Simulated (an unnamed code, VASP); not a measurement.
# In4As3N: results and run times by method

The system is a crystal of composition In4As3N. A run at the HSE06 level (8 atoms, 6×6×2 k mesh) needed 1.9 min in the unnamed code, on one NVIDIA H100 GPU and 2 threads of an AMD EPYC 7R13 (Zen 3).

Cell: 8 atoms, space group P3m1, edges of 4.130, 4.130 and 13.566 Å, angles of 90°, 90° and 120°, 25.05 Å³ per atom. Single points with forces, stress and bands on a path, computed with the unnamed code. Settings: no spin polarisation.
- PBE (plane waves to 420 eV with PAW; 12×12×2 mesh): 29 s on 2 threads of an AMD EPYC 7R13 (Zen 3); no gap, pressure 2.3 GPa, largest force 0.122 eV/Å
- r²SCAN (plane waves to 500 eV with PAW; 12×12×2 mesh; also fields on a grid): 38 s on 2 threads of an AMD EPYC 7R13 (Zen 3); no gap, pressure 0.0 GPa, largest force 0.042 eV/Å
- HSE06 (plane waves to 420 eV with PAW; 6×6×2 mesh): 1.9 min on one NVIDIA H100 GPU and 2 threads of an AMD EPYC 7R13 (Zen 3); no gap, pressure −0.2 GPa, largest force 0.088 eV/Å

No ratio to PBE is drawn for r²SCAN or HSE06, since the runs differ in hardware or settings.

Starting cell: 8 atoms, space group P3m1, edges of 4.179, 4.179 and 13.750 Å, angles of 90°, 90° and 120°, 25.99 Å³ per atom. Relaxation of cell and atoms, run with VASP 6.6.1. Settings: plane waves to 660 eV with PAW (As, In_d, N); a 6×6×2 k mesh; no spin polarisation. r²SCAN result: relaxed volume 25.08 Å³/atom, no gap.

Each step of the r²SCAN (VASP) run was launched with `mpirun -np 1 vasp_std > vasp.out`.

Each time is the wall time of a single run on a shared host, where other jobs can slow it. Other jobs may have used the GPU too. The unnamed code was a development build of December 2026, and later builds may differ in speed. The results hold for the settings shown, and need not be converged.
